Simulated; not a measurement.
Timings for CH2GaSb: r²SCAN, PBE0 and more

CH2GaSb has 5 atoms, and is taken here as neutral and with spin multiplicity 1. A run at the PBE0/def2-TZVPD level (165 basis functions) needed 71 s, on 1 thread of an Intel Xeon at 2.5 GHz (Skylake/Cascade Lake). Every run below took under five minutes.

Neighbour distances: C–Sb 2.13 Å, Ga–C 2.14 Å, C–H 1.10 Å. Single points, run with an electronic-structure code. Each run used 1 thread of an Intel Xeon at 2.5 GHz (Skylake/Cascade Lake).

Method     Basis                    Energy (hartree)  Wall time  Notes
r²SCAN-D4  def2-SVP (82 functions)  −2204.10869       6.0 s      no search from other starts; core potential
HF         STO-3G (52 functions)    −8190.66740       29 s

No ratio is drawn from the two times, since the runs differ in settings. A busy host probably lengthened the run of HF/STO-3G.

Another geometry was used too. Neighbour distances: C–Sb 2.17 Å, Ga–C 2.05 Å, C–H 1.11 Å. Single point, run with an electronic-structure code. Settings: def2-TZVPD (165 functions); core potential. PBE0 took 71 s on 1 thread of an Intel Xeon at 2.5 GHz (Skylake/Cascade Lake). Result: energy −2204.05552 hartree.

The PBE0/def2-TZVPD run was launched with:
    dft run input.yaml --threads 1 --pin off --max-ram 2610MiB --events-out events.jsonl --progress --plain --runs-dir runs

Times are wall-clock times, each measured once on a shared host, where other jobs can slow it. The times of the program are those of a development build of December 2026. Unless noted, its times include a search for a lower state from other starts. Results belong to these settings; their convergence is not shown here.
